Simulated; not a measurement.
What r²SCAN and PBE0 cost for C2H2Ca

C2H2Ca (SMILES C#[C][CaH]) has 5 atoms, and is taken here as neutral and with spin multiplicity 3, which need not be its ground state. A run at the PBE0/def2-TZVPD level (128 basis functions) needed 10 s, on 1 thread of an Intel Xeon Platinum 8375C (Ice Lake).

Neighbour distances: Ca–C 2.33 Å, C–C 1.24 Å, Ca–H 2.02 Å, C–H 1.08 Å. Single point, computed with an electronic-structure code. Settings: def2-TZVPD (128 functions); unrestricted. PBE0 took 10 s on 1 thread of an Intel Xeon Platinum 8375C (Ice Lake). Result: energy −754.53351 hartree.

Another geometry was used too. Neighbour distances: Ca–C 2.22 Å, C–C 1.21 Å, Ca–H 1.76 Å, C–H 1.06 Å. Single point, run with an electronic-structure code. Settings: def2-SVP (62 functions); unrestricted; no search from other starts. r²SCAN-D4 took 2.7 s on 1 thread of an Intel Xeon Platinum 8375C (Ice Lake). Result: energy −754.53517 hartree.

The PBE0/def2-TZVPD run was launched with:
    dft run input.yaml --threads 1 --pin off --max-ram 2610MiB --events-out events.jsonl --progress --plain --runs-dir runs

Times are wall-clock times, each measured once on a host shared with other jobs, which makes it rough. The times of the program are those of a development build of December 2026. Unless noted, its times include a search for a lower state from other starts. Results belong to these settings; their convergence is not shown here.
